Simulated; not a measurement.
# How long does r²SCAN take for GeSi3O8?

The system is a periodic cell of composition GeSi3O8. A run at the r²SCAN level (72 atoms, 1×1×1 shifted k mesh) needed 4.0 s, on one NVIDIA GB300 GPU and 8 threads of an Arm Neoverse V2.

Cell: 72 atoms, space group P1, edges of 8.510, 8.505 and 8.193 Å, angles of 90°, 8.24 Å³ per atom. Single point with forces, populations and analysis of states, run with an electronic-structure code. Settings: plane waves to 500 eV with PAW; a 1×1×1 shifted k mesh; no spin polarisation; symmetry off. r²SCAN took 4.0 s on one NVIDIA GB300 GPU and 8 threads of an Arm Neoverse V2. Result: gap 5.54 eV, largest force 0.127 eV/Å.

Starting cell: 72 atoms, space group P1, edges of 8.505, 8.505 and 8.190 Å, angles of 90°, 8.23 Å³ per atom. Relaxation of the atoms and part of the cell, computed with an electronic-structure code. Further output: populations. Settings: plane waves to 420 eV with PAW; a 1×1×1 shifted k mesh; no spin polarisation; symmetry off. PBEsol took 9.3 s on one NVIDIA GB300 GPU and 8 threads of an Arm Neoverse V2. Result: relaxed volume 8.24 Å³/atom, gap 4.69 eV.

The r²SCAN run was launched with `dft run in.yaml --threads 8 --pin off --max-ram 118750MiB --runs-dir r --events-out ev --progress --plain --backend cuda --devices 0,`.

Times are wall-clock times, each measured once on a shared host, where other jobs can slow it. Other jobs may have used the GPU too. The times of the program are those of a development build of December 2026. Gaps are read on the k mesh, which can miss the band edges. The 1×1×1 mesh is coarse, and a denser one would cost more. The results hold for the settings shown, and need not be converged.
